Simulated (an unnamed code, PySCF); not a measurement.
# What CCSD(T) cost for C6H7BN2

C6H7BN2 (SMILES N#C[BH2-][n+]1ccccc1) has 16 atoms, and is taken here as neutral and with spin multiplicity 1. A run at the CCSD(T)/def2-SVP level (161 basis functions) finished in 66 s in the unnamed code, on 4 threads of an Arm Neoverse V1.

Neighbour distances include: C–N 1.16 to 1.35 Å, C–C 1.39 to 1.40 Å, B–N 1.62 Å, B–C 1.58 Å. Single points, run with the unnamed code. Hardware for each run: 4 threads of an Arm Neoverse V1.
- PBE0 (def2-SVPD, 236 functions; also forces): 8.4 s; energy −366.52255 hartree, HOMO–LUMO gap 5.27 eV, dipole 9.41 D
- MP2 (def2-TZVPP, 377 functions; 9 frozen orbitals): 15 s; energy −366.45407 hartree, correlation energy −1.43730 hartree
- CCSD(T) (def2-SVP, 161 functions; 9 frozen orbitals): 66 s; energy −365.89921 hartree, correlation energy −1.28917 hartree

No ratio to PBE0/def2-SVPD is drawn for MP2/def2-TZVPP or CCSD(T)/def2-SVP, since the runs differ in settings.

Another geometry was used too. Neighbour distances include: C–N 1.16 to 1.34 Å, B–N 1.60 Å, C–C 1.38 to 1.40 Å, B–C 1.57 Å. NMR calculations, computed with PySCF 2.14.0 (with in-house routines). Settings: pcSseg-1 (188 functions); density fitting. Hardware for each run: 1 thread of an Arm Neoverse N1.
- KT2: mean C shielding 53.5 ppm, mean H shielding 24.50 ppm, HOMO–LUMO gap 3.28 eV
- PBE0 (continuum solvent, methanol): mean C shielding 40.6 ppm, mean H shielding 24.27 ppm, HOMO–LUMO gap 6.21 eV

Another geometry was used too. Neighbour distances include: C–N 1.15 to 1.33 Å, C–C 1.38 to 1.39 Å, B–N 1.56 Å, B–C 1.56 Å. Single point, computed with the unnamed code. Settings: def2-SVP (161 functions); no search from other starts. r²SCAN-D4 took 2.4 s on 4 threads of an Arm Neoverse V1. Result: energy −366.72330 hartree.

The CCSD(T)/def2-SVP run was launched with `dft run input.yaml --threads 4 --pin off --max-ram 7830MiB --events-out events.jsonl --progress --plain --runs-dir runs`.

Times are wall-clock times, each measured once on a shared host, where other jobs can slow it. The times of the unnamed code are those of a development build of December 2026. Unless noted, its times include a search for a lower state from other starts. Results belong to these settings; their convergence is not shown here.
